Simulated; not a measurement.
InGaNH5O at 12 levels of theory: results, times and hardware

InGaNH5O (SMILES [NH2][GaH][InH][OH]) has 9 atoms, and is taken here as neutral and with spin multiplicity 1. A run at the CCSD(T)/def2-TZVPP level (230 basis functions) finished in 6.2 min, on 4 threads of an Arm Neoverse N1. Every run below took under ten minutes.

Neighbour distances include: In–Ga 2.62 Å, In–O 2.00 Å, Ga–N 1.82 Å, In–H 1.72 Å. Single points, computed with an electronic-structure code. Settings: core potential. Each run used 4 threads of an Arm Neoverse N1.

Method     Basis                       Energy (hartree)  Correlation energy (hartree)  HOMO–LUMO gap (eV)  Dipole (D)  Wall time  Notes
LDA        def2-TZVPP (230 functions)  −2243.71245       –                             3.00                –           2.0 s
revPBE-D4  def2-TZVPP (230 functions)  −2247.95438       –                             3.13                –           3.4 s
B97M-V     def2-TZVPP (230 functions)  −2247.67086       –                             3.33                –           14 s
r²SCAN-D4  def2-TZVPP (230 functions)  −2248.06478       –                             3.45                3.16        8.0 s      also forces
HF         def2-TZVPD (232 functions)  −2244.77334       –                             –                   3.26        26 s       also forces
HSE06-D4   def2-TZVPP (230 functions)  −2247.66566       –                             4.06                –           6.0 s
LC-ωPBE    def2-TZVPP (230 functions)  −2247.77392       –                             9.19                –           4.5 s
PBE0-D4    def2-TZVPP (230 functions)  −2247.67437       –                             4.80                –           5.5 s
B2PLYP     def2-TZVPP (230 functions)  −2247.39866       –                             –                   –           11 s       15 frozen orbitals
MP2        def2-QZVPP (435 functions)  −2246.27912       −1.45598                      –                   –           36 s       15 frozen orbitals
RPA@PBE    def2-TZVPP (230 functions)  −2246.19112       −1.49725                      –                   –           13 s       15 frozen orbitals
CCSD(T)    def2-TZVPP (230 functions)  −2245.80068       −1.02627                      –                   –           6.2 min    15 frozen orbitals

On like hardware and at like settings, B2PLYP/def2-TZVPP took about 5.4 times as long as LDA/def2-TZVPP, RPA@PBE/def2-TZVPP about 6.6 times and CCSD(T)/def2-TZVPP about 190 times. No ratio to LDA/def2-TZVPP is drawn for r²SCAN-D4/def2-TZVPP or MP2/def2-QZVPP, since the runs differ in settings.

The CCSD(T)/def2-TZVPP run was launched with:
    dft run in.yaml --threads 4 --pin off --events-out ev --progress --plain --max-ram 10444MiB

Times are wall-clock times, each measured once on a shared host, where other jobs can slow it. The times of the program are those of a development build of December 2026. Unless noted, its times include a search for a lower state from other starts. Results belong to these settings; their convergence is not shown here.
